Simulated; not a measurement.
# Au2TeS3 at 2 levels of theory: results, times and hardware

The system is a crystal of composition Au2TeS3. A run at the r²SCAN level (6 atoms, 12×12×4 k mesh) finished in 51 s, on 1 thread of an Arm Neoverse V1. Every run below took under a minute.

Starting cell: 6 atoms, space group P-3m1, edges of 4.116, 4.116 and 10.152 Å, angles of 90°, 90° and 120°, 24.82 Å³ per atom. Relaxation of cell and atoms, run with an electronic-structure code. Settings: plane waves to 420 eV with PAW; a 3×3×2 k mesh; no spin polarisation. PBE took 15 s on 1 thread of an Arm Neoverse V1. Result: relaxed volume 19.81 Å³/atom, no gap.

Another cell: 6 atoms, space group P-3m1, edges of 3.887, 3.887 and 9.185 Å, angles of 90°, 90° and 120°, 20.03 Å³ per atom. Single point with forces and stress, run with an electronic-structure code. Settings: plane waves to 500 eV with PAW; a 12×12×4 k mesh; no spin polarisation. r²SCAN took 51 s on 1 thread of an Arm Neoverse V1. Result: no gap, pressure −1.5 GPa, largest force 0.046 eV/Å.

The r²SCAN run was launched with `dft run input.yaml --threads 1 --pin off --max-ram 2560MiB --backend cpu --events-out ev --progress --plain --runs-dir out`.

Each time is the wall time of a single run on a host shared with other jobs, which makes it rough. The program was a development build of December 2026, and later builds may differ in speed. The 3×3×2 mesh is coarse, and a denser one would cost more. Results belong to these settings; their convergence is not shown here.
